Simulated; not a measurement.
# AlN at 3 levels of theory: results, times and hardware

The system is a periodic cell of composition AlN. A run at the HSE06 level (96 atoms, 1×1×1 shifted k mesh) needed 8.0 min, on 7 threads of an Arm Neoverse V2.

Cell: 96 atoms, space group P1, edges of 9.341, 10.787 and 9.967 Å, angles of 90°, 10.46 Å³ per atom. Single points with forces, populations and analysis of states, run with an electronic-structure code. Settings: a 1×1×1 shifted k mesh; no spin polarisation; symmetry off. Hardware for each run: 7 threads of an Arm Neoverse V2.

| Method | Basis | Gap (eV) | Largest force (eV/Å) | Wall time | Notes |
| --- | --- | --- | --- | --- | --- |
| PBEsol | PAW, 420 eV | 4.36 | 7.642 | 68 s | also stress |
| r²SCAN | PAW, 500 eV | 5.04 | 7.892 | 56 s |  |
| HSE06 | PAW, 420 eV | 5.78 | 7.881 | 8.0 min |  |

No ratio to PBEsol is drawn for r²SCAN or HSE06, since the runs differ in settings. From PBEsol to HSE06 the gap goes from 4.36 to 5.78 eV. The forces show that the atoms are well away from equilibrium. A busy host probably lengthened the run of PBEsol.

The HSE06 run was launched with `dft run in.yaml --threads 7 --pin off --max-ram 13300MiB --runs-dir r --events-out ev --progress --plain`.

Each time is the wall time of a single run on a host shared with other jobs, which makes it rough. The times of the program are those of a development build of December 2026. Gaps are read on the k mesh, which can miss the band edges. Results belong to these settings; their convergence is not shown here.
